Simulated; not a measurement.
# How long does PBE0 take for Co2O2?

Co2O2 has 4 atoms, and is taken here with a charge of +1 and with spin multiplicity 2. A run at the PBE0-D4/def2-TZVP level (152 basis functions) took 67 s, on 4 threads of an Arm Neoverse V1, building on an earlier run. Every run below took under five minutes.

Neighbour distances: Co–Co 2.34 Å, Co–O 1.71 Å. Single points, run with an electronic-structure code. Settings: def2-TZVP (152 functions); unrestricted; no search from other starts; started from an earlier run. Hardware for each run: 4 threads of an Arm Neoverse V1.

| Method | Energy (hartree) | Wall time |
| --- | --- | --- |
| PBE-D4 | −2915.17777 | 13 s |
| r²SCAN-D4 | −2915.68545 | 48 s |
| PBE0-D4 | −2915.12580 | 67 s |

No ratio to PBE-D4 is drawn for r²SCAN-D4 or PBE0-D4, because of a start from an earlier run. ⟨S²⟩ of the unrestricted determinant reaches 3.43, against 0.75 for a pure spin state.

The PBE0-D4 run was launched with `dft run in.yaml --threads 4 --pin off --events-out ev --progress --plain --max-ram 3916MiB`.

Each time is the wall time of a single run on a shared host, where other jobs can slow it. The times of the program are those of a development build of December 2026. Results belong to these settings; their convergence is not shown here.
